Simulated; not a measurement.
How long does CCSD(T) take for CHSi3?

CHSi3 has 5 atoms, and is taken here with a charge of −1 and with spin multiplicity 1. A run at the CCSD(T)/def2-SVPD level (100 basis functions) finished in 4.5 s, on 1 thread of an Intel Xeon Platinum 8488C (Sapphire Rapids).

Neighbour distances: Si–Si 2.34 Å, Si–C 1.85 to 2.34 Å, C–H 1.10 Å. Single points, computed with an electronic-structure code. Each one ran with 1 thread of an Intel Xeon Platinum 8488C (Sapphire Rapids).

Method   Basis                        Energy (hartree)  Correlation energy (hartree)  HOMO–LUMO gap (eV)  Wall time  Notes
PBE0     def2-TZVPD (175 functions)   −906.78199        –                             3.57                6.6 s      also forces
MP2      def2-TZVPPD (198 functions)  −905.70578        −0.50506                      –                   12 s       16 frozen orbitals
CCSD(T)  def2-SVPD (100 functions)    −905.34964        −0.48615                      –                   4.5 s      16 frozen orbitals

No ratio to PBE0/def2-TZVPD is drawn for MP2/def2-TZVPPD or CCSD(T)/def2-SVPD, since the runs differ in settings.

The CCSD(T)/def2-SVPD run was launched with:
    dft run input.yaml --threads 1 --pin off --max-ram 2610MiB --events-out events.jsonl --progress --plain --runs-dir runs

Times are wall-clock times, each measured once on a shared host, where other jobs can slow it. The times of the program are those of a development build of December 2026. Unless noted, its times include a search for a lower state from other starts. The results hold for the settings shown, and need not be converged.
